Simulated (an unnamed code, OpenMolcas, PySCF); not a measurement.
# The cost of calculations on C2H7Al

C2H7Al has 10 atoms, and is taken here with a charge of −1 and with spin multiplicity 2. A run at the CCSD(T)/def2-SVPD level (120 basis functions) took 3.3 min in the unnamed code, on 1 thread of an Arm Neoverse V2.

Neighbour distances: Al–C 1.95 Å, Al–H 1.59 Å, C–H 1.09 to 1.10 Å. Single points, run with the unnamed code. Settings: def2-SVPD (120 functions); unrestricted. Hardware for each run: 1 thread of an Arm Neoverse V2.

| Method | Energy (hartree) | Correlation energy (hartree) | Wall time | Notes |
| --- | --- | --- | --- | --- |
| PBE | −322.43331 | – | 20 s |  |
| SVWN5 | −320.85585 | – | 13 s |  |
| r²SCAN | −322.61550 | – | 42 s |  |
| HF | −321.54534 | – | 13 s |  |
| B3LYP | −322.72357 | – | 35 s |  |
| PBE0 | −322.47754 | – | 34 s |  |
| ωB97M-V | −322.60448 | – | 7.4 min |  |
| MP2 | −321.94306 | −0.39772 | 13 s | 7 frozen orbitals |
| CCSD(T) | −322.00705 | −0.46171 | 3.3 min | 7 frozen orbitals |

No ratio to PBE is drawn for the higher levels, because of different settings or searches for a lower state. The highest filled level lies above zero in at least one run, where the extra charge is then held only by the finite basis. MP2 gives 86 % of the correlation energy of CCSD(T).

The geometry is the same as above. Single points, run with PySCF 2.14.0. Settings: def2-SVPD (120 functions); unrestricted.

| Method | Energy (hartree) | Notes |
| --- | --- | --- |
| PBE | −322.43331 |  |
| ωB97M-V | −322.60448 |  |
| B2PLYP | −322.46776 | 7 frozen orbitals |

No ratio to PBE is drawn for ωB97M-V or B2PLYP, since the runs differ in hardware or settings. The highest filled level lies above zero in at least one run, where the extra charge is then held only by the finite basis.

The geometry is the same as above. Single points, computed with OpenMolcas 26.06. Settings: def2-SVPD (120 functions); unrestricted. Hardware for each run: 1 thread of an Arm Neoverse V2.

| Method | Energy (hartree) |
| --- | --- |
| PBE | −322.43331 |
| r²SCAN | −322.61551 |
| HF | −321.54534 |
| B3LYP | −322.72357 |

The highest filled level lies above zero in at least one run, where the extra charge is then held only by the finite basis.

The CCSD(T) run was launched with `dft run run.yaml --threads 1 --pin off --max-ram 3480MiB --events-out events.jsonl --progress --plain --runs-dir runs`.

Each time is the wall time of a single run on a host shared with other jobs, which makes it rough. The times of the unnamed code are those of a development build of December 2026. Unless noted, its times include a search for a lower state from other starts. Results belong to these settings; their convergence is not shown here.
